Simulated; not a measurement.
# Timings for SbAs2: PBE, CCSD(T) and more

SbAs2 has 3 atoms, and is taken here with a charge of +1 and with spin multiplicity 1. A run at the CCSD(T)/def2-TZVPP level (146 basis functions) needed 1.7 min, on 4 threads of an Arm Neoverse V2, building on an earlier run.

Neighbour distances: Sb–As 2.41 Å, As–As 2.15 Å. Single points, computed with an electronic-structure code. Settings: no search from other starts; core potential; started from an earlier run. Each one ran with 4 threads of an Arm Neoverse V2.
- LDA (def2-TZVP, 146 functions): 2.5 s; energy −4704.77682 hartree
- PBE-D4 (def2-TZVP, 146 functions; also forces): 6.5 s; energy −4711.04265 hartree
- r²SCAN-D4 (def2-TZVP, 146 functions): 13 s; energy −4711.77112 hartree
- HSE06-D4 (def2-TZVP, 146 functions): 8.5 s; energy −4711.16314 hartree, HOMO–LUMO gap 0.30 eV
- PBE0-D4 (def2-TZVP, 146 functions): 8.5 s; energy −4711.15926 hartree, HOMO–LUMO gap 1.01 eV
- CCSD(T) (def2-TZVPP, 146 functions; 22 frozen orbitals): 1.7 min; energy −4708.20931 hartree, correlation energy −0.85023 hartree

No ratio to PBE-D4/def2-TZVP is drawn for the higher levels, since the runs differ in settings.

The CCSD(T)/def2-TZVPP run was launched with `dft run in.yaml --threads 4 --pin off --events-out ev --progress --plain --max-ram 3916MiB`.

Times are wall-clock times, each measured once on a host shared with other jobs, which makes it rough. The times of the program are those of a development build of December 2026. The results hold for the settings shown, and need not be converged.
